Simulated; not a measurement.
# Timings for AlPNH6: HF and r²SCAN

AlPNH6 has 9 atoms, and is taken here with a charge of +1 and with spin multiplicity 1. A run at the r²SCAN-D4/def2-SVP level (80 basis functions) needed 1.5 s, on 2 threads of an Arm Neoverse V1. Every run below took under ten seconds.

Neighbour distances include: Al–P 2.75 Å, P–N 1.60 Å, Al–N 1.93 Å, P–H 1.42 Å. No bond of normal length joins AlPNH4, H and H, which come within 0.85 Å. Single points, run with an electronic-structure code. Each run used 2 threads of an Arm Neoverse V1.
- r²SCAN-D4 (def2-SVP, 80 functions; no search from other starts): 1.5 s; energy −641.49179 hartree
- HF (STO-3G, 29 functions): 0.10 s; energy −632.93009 hartree

No cost ratio is given, since the runs differ in settings.

The r²SCAN-D4/def2-SVP run was launched with `dft run input.yaml --threads 2 --pin off --max-ram 4350MiB --events-out events.jsonl --progress --plain --runs-dir runs`.

Each time is the wall time of a single run on a host shared with other jobs, which makes it rough. The times of the program are those of a development build of December 2026. Unless noted, its times include a search for a lower state from other starts. The results hold for the settings shown, and need not be converged.
